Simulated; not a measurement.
# What PBE and CCSD(T) cost for CH2MgOSi

CH2MgOSi has 6 atoms, and is taken here as neutral and with spin multiplicity 1. A run at the CCSD(T)/def2-TZVPP level (164 basis functions) took 45 s, on 2 threads of an Arm Neoverse V1.

Neighbour distances include: Mg–Si 2.59 Å, Si–O 1.62 Å, Si–C 1.91 Å, Mg–O 1.90 Å. Single points, computed with an electronic-structure code. Settings: def2-TZVPP (164 functions). Each run used 2 threads of an Arm Neoverse V1.
- PBE-D4: 2.1 s; energy −603.78340 hartree
- r²SCAN-D4: 4.7 s; energy −604.06382 hartree
- B3LYP-D4: 2.8 s; energy −604.22655 hartree
- PBE0-D4: 2.9 s; energy −603.82034 hartree, HOMO–LUMO gap 2.94 eV
- ωB97M-V: 9.5 s; energy −604.10899 hartree
- CCSD(T) (8 frozen orbitals): 45 s; energy −603.25504 hartree, correlation energy −0.76682 hartree

At the same numerical settings on the same kind of machine, r²SCAN-D4 took about 2.2 times as long as PBE-D4, ωB97M-V about 4.5 times and CCSD(T) about 21 times.

The CCSD(T) run was launched with `dft run in.yaml --threads 2 --pin off --events-out ev --progress --plain --max-ram 4352MiB`.

Times are wall-clock times, each measured once on a host shared with other jobs, which makes it rough. The times of the program are those of a development build of December 2026. Unless noted, its times include a search for a lower state from other starts. The results hold for the settings shown, and need not be converged.
